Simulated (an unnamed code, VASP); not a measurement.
# What HSE06 cost for PbSn5Te6

The system is an interface cell of composition PbSn5Te6. A run at the HSE06 level (12 atoms, 4×4×1 k mesh) took 76 s in the unnamed code, on 7 threads of an Arm Neoverse V2.

Cell: 12 atoms, edges of 4.444, 4.444 and 18.802 Å, angles of 90°. Single point with forces, populations and analysis of states, run with the unnamed code. Settings: plane waves to 420 eV with PAW; a 4×4×1 k mesh; no spin polarisation. HSE06 took 76 s on 7 threads of an Arm Neoverse V2. Result: gap 1.12 eV, largest force 0.017 eV/Å.

The cell is the same as above. Single point with forces and stress, computed with VASP 6.6.1. Settings: plane waves to 400 eV with PAW (Pb_d, Sn_d, Te); a 6×6×1 k mesh; no spin polarisation. PBEsol result: gap 0.61 eV.

The HSE06 run was launched with `dft run in.yaml --threads 7 --pin off --max-ram 13300MiB --runs-dir r --events-out ev --progress --plain`.

Times are wall-clock times, each measured once on a host shared with other jobs, which makes it rough. The unnamed code was a development build of December 2026, and later builds may differ in speed. Gaps lie between the cell's highest filled and lowest empty level on the k mesh. Results belong to these settings; their convergence is not shown here.
